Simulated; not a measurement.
# How long does PBE0 take for LiSiH3SO?

LiSiH3SO has 7 atoms, and is taken here as neutral and with spin multiplicity 1. A geometry optimisation at the PBE0-D4/def2-TZVP level (137 basis functions) finished in 46 s, on 2 threads of an AMD EPYC 9R45 (Zen 5). Every run below took under a minute.

Neighbour distances at the start include: Si–S 2.11 Å, S–O 1.56 Å, Li–O 1.76 Å, Si–H 1.50 Å. Geometry optimisation, computed with an electronic-structure code. Settings: def2-TZVP (137 functions). PBE0-D4 took 46 s on 2 threads of an AMD EPYC 9R45 (Zen 5). Result: energy −771.96190 hartree, dipole 5.17 D.

Neighbour distances at the start include: Si–S 2.12 Å, S–O 1.61 Å, Li–O 1.60 Å, Si–H 1.49 Å. Geometry optimisation, run with an electronic-structure code. Settings: def2-SVP (74 functions). PBE-D4 took 6.0 s on 2 threads of an AMD EPYC 9R45 (Zen 5). Result: energy −771.45199 hartree, dipole 6.25 D.

The PBE0-D4/def2-TZVP run was launched with `dft run in.yaml --threads 2 --pin off --events-out ev --progress --plain --max-ram 4352MiB`.

Each time is the wall time of a single run on a shared host, where other jobs can slow it. The program was a development build of December 2026, and later builds may differ in speed. Unless noted, its times include a search for a lower state from other starts. Results belong to these settings; their convergence is not shown here.
